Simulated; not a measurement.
# How long does r²SCAN take for ZnSe2?

The system is a crystal of composition ZnSe2. A relaxation of cell and atoms at the r²SCAN level (3 atoms, 6×6×6 k mesh) took 59 s, on 1 thread of an Arm Neoverse V2. Every run below took under five minutes.

Starting cell: 3 atoms, space group R-3m, edges of 5.972 Å, angles of 36°, 21.97 Å³ per atom. Relaxations of cell and atoms, computed with an electronic-structure code. Settings: a 6×6×6 k mesh; no spin polarisation.
- PBE (plane waves to 420 eV with PAW): 22 s on 1 thread of an Arm Neoverse V1; relaxed volume 20.80 Å³/atom, no gap
- r²SCAN (plane waves to 500 eV with PAW): 59 s on 1 thread of an Arm Neoverse V2; relaxed volume 20.39 Å³/atom, no gap

No ratio is drawn from the two times, since the runs differ in hardware and settings.

The r²SCAN run was launched with `dft run input.yaml --threads 1 --pin off --max-ram 3072MiB --backend cpu --events-out ev --progress --plain --runs-dir out`.

Each time is the wall time of a single run on a host shared with other jobs, which makes it rough. The program was a development build of December 2026, and later builds may differ in speed. Results belong to these settings; their convergence is not shown here.
